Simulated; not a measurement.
# The cost of calculations on C6H8S

C6H8S (SMILES C=C=C(C)C(C)=S) has 15 atoms, and is taken here as neutral and with spin multiplicity 1. A run at the CCSD(T)/def2-SVP level (142 basis functions) finished in 28 s, on 4 threads of an Arm Neoverse V1. Every run below took under a minute.

Neighbour distances: C–S 1.64 Å, C–C 1.30 to 1.50 Å, C–H 1.10 Å. Single points, run with an electronic-structure code. Each run used 4 threads of an Arm Neoverse V1.

| Method | Basis | Energy (hartree) | Correlation energy (hartree) | Wall time | Notes |
| --- | --- | --- | --- | --- | --- |
| MP2 | def2-TZVPP (340 functions) | −630.56750 | −1.14925 | 14 s | 11 frozen orbitals |
| CCSD(T) | def2-SVP (142 functions) | −630.06999 | −1.04374 | 28 s | 11 frozen orbitals |

No cost ratio is given, since the runs differ in settings.

Another geometry was used too. Neighbour distances: C–S 1.64 Å, C–C 1.29 to 1.50 Å, C–H 1.08 to 1.09 Å. Single point, computed with an electronic-structure code. Settings: def2-SVP (142 functions); no search from other starts. r²SCAN-D4 took 2.0 s on 4 threads of an Arm Neoverse V1. Result: energy −631.11355 hartree.

The CCSD(T)/def2-SVP run was launched with `dft run input.yaml --threads 4 --pin off --max-ram 7830MiB --events-out events.jsonl --progress --plain --runs-dir runs`.

Times are wall-clock times, each measured once on a shared host, where other jobs can slow it. The times of the program are those of a development build of December 2026. Unless noted, its times include a search for a lower state from other starts. The results hold for the settings shown, and need not be converged.
